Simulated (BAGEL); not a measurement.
# C2H5OS at 3 levels of theory: results, times and hardware

C2H5OS has 9 atoms, and is taken here with a charge of +1 and with spin multiplicity 1. A run at the B3LYP/6-31G* level (70 basis functions) took 13 s in BAGEL, on 1 thread of an Intel Xeon Platinum 8259CL (Cascade Lake).

Neighbour distances: S–O 1.47 Å, C–S 1.71 to 1.80 Å, C–H 1.08 to 1.09 Å. Single points, run with BAGEL 1.2.2. Settings: 6-31G* (70 functions); density fitting with qzvpp-jkfit. Each run used 1 thread of an Intel Xeon Platinum 8259CL (Cascade Lake).

| Method | Energy (hartree) | HOMO–LUMO gap (eV) | Wall time |
| --- | --- | --- | --- |
| HF | −550.58394 | 9.74 | 1.7 s |
| B3LYP | −552.20342 | 3.09 | 13 s |
| PBE0 | −551.86930 | 3.48 | 13 s |

No ratio to HF is drawn for B3LYP or PBE0, because of a very short run.

The B3LYP run was launched with `BAGEL_NUM_THREADS=1 BAGEL job.json > job.out`.

Times are wall-clock times, each measured once on a host shared with other jobs, which makes it rough. Results belong to these settings; their convergence is not shown here.
